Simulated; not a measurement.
# Timings for CH5BFNSi: LDA, CCSD(T) and more

CH5BFNSi (SMILES B[SiH2]N=CF) has 10 atoms, and is taken here as neutral and with spin multiplicity 1. A run at the CCSD(T)/def2-TZVPP level (236 basis functions) needed 1.9 min, on 4 threads of an Arm Neoverse V1. Every run below took under five minutes.

Neighbour distances include: Si–N 1.74 Å, B–Si 2.00 Å, C–F 1.34 Å, C–N 1.23 Å. Single points, computed with an electronic-structure code. Each run used 4 threads of an Arm Neoverse V1.

| Method | Basis | Energy (hartree) | Correlation energy (hartree) | HOMO–LUMO gap (eV) | Dipole (D) | Wall time | Notes |
| --- | --- | --- | --- | --- | --- | --- | --- |
| LDA | def2-TZVPP (236 functions) | −507.19633 | – | 2.91 | – | 1.2 s |  |
| BLYP-D4 | def2-TZVPP (236 functions) | −510.07023 | – | 3.13 | – | 1.9 s |  |
| B97M-V | def2-TZVPP (236 functions) | −510.00307 | – | 3.69 | – | 8.0 s |  |
| r²SCAN-D4 | def2-TZVPP (236 functions) | −509.97021 | – | 3.71 | 1.83 | 4.2 s | also forces |
| HSE06-D4 | def2-TZVPP (236 functions) | −509.72866 | – | 4.69 | – | 2.8 s |  |
| PBE0-D4 | def2-TZVPP (236 functions) | −509.74668 | – | 5.48 | – | 2.4 s |  |
| r²SCANh-D4 | def2-TZVPP (236 functions) | −509.95702 | – | 4.58 | – | 4.3 s |  |
| B2PLYP | def2-TZVPP (236 functions) | −509.83257 | – | – | – | 4.8 s | 9 frozen orbitals |
| MP2 | def2-QZVPP (448 functions) | −509.25816 | −0.88257 | – | – | 18 s | 9 frozen orbitals |
| RPA@PBE | def2-TZVPP (236 functions) | −509.65511 | −1.36301 | – | – | 4.5 s | 9 frozen orbitals |
| CCSD(T) | def2-TZVPP (236 functions) | −509.25019 | −0.89354 | – | – | 1.9 min | 9 frozen orbitals |

With matching settings and hardware, B2PLYP/def2-TZVPP took about 4.0 times as long as LDA/def2-TZVPP, RPA@PBE/def2-TZVPP about 3.7 times and CCSD(T)/def2-TZVPP about 94 times. No ratio to LDA/def2-TZVPP is drawn for r²SCAN-D4/def2-TZVPP or MP2/def2-QZVPP, since the runs differ in settings.

The CCSD(T)/def2-TZVPP run was launched with `dft run in.yaml --threads 4 --pin off --events-out ev --progress --plain --max-ram 10444MiB`.

Times are wall-clock times, each measured once on a shared host, where other jobs can slow it. The program was a development build of December 2026, and later builds may differ in speed. Unless noted, its times include a search for a lower state from other starts. Results belong to these settings; their convergence is not shown here.
